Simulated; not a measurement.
# ZnSiPO at 4 levels of theory: results, times and hardware

ZnSiPO has 4 atoms, and is taken here with a charge of −1 and with spin multiplicity 1. A run at the CCSD(T)/def2-SVPD level (105 basis functions) finished in 12 s, on 1 thread of an AMD EPYC (Zen 3).

Neighbour distances: Zn–O 2.10 Å, Si–P 1.99 Å, Si–O 1.58 Å. Single points, run with an electronic-structure code. Hardware for each run: 1 thread of an AMD EPYC (Zen 3).
- PBE0 (def2-TZVPD, 177 functions; also forces): 13 s; energy −2485.01434 hartree, HOMO–LUMO gap 3.75 eV
- MP2 (def2-TZVPPD, 203 functions; 16 frozen orbitals): 15 s; energy −2483.76378 hartree, correlation energy −1.32762 hartree
- CCSD(T) (def2-SVPD, 105 functions; 16 frozen orbitals): 12 s; energy −2482.70079 hartree, correlation energy −0.81310 hartree

No ratio to PBE0/def2-TZVPD is drawn for MP2/def2-TZVPPD or CCSD(T)/def2-SVPD, since the runs differ in settings.

Another geometry was used too. Neighbour distances: Zn–O 2.24 Å, Si–P 2.04 Å, Si–O 1.53 Å. Single point, run with an electronic-structure code. Settings: def2-SVPD (105 functions); no search from other starts. r²SCAN-D4 took 6.9 s on 1 thread of an AMD EPYC (Zen 3). Result: energy −2484.92909 hartree.

The CCSD(T)/def2-SVPD run was launched with `dft run input.yaml --threads 1 --pin off --max-ram 2610MiB --events-out events.jsonl --progress --plain --runs-dir runs`.

Each time is the wall time of a single run on a shared host, where other jobs can slow it. The program was a development build of December 2026, and later builds may differ in speed. Unless noted, its times include a search for a lower state from other starts. Results belong to these settings; their convergence is not shown here.
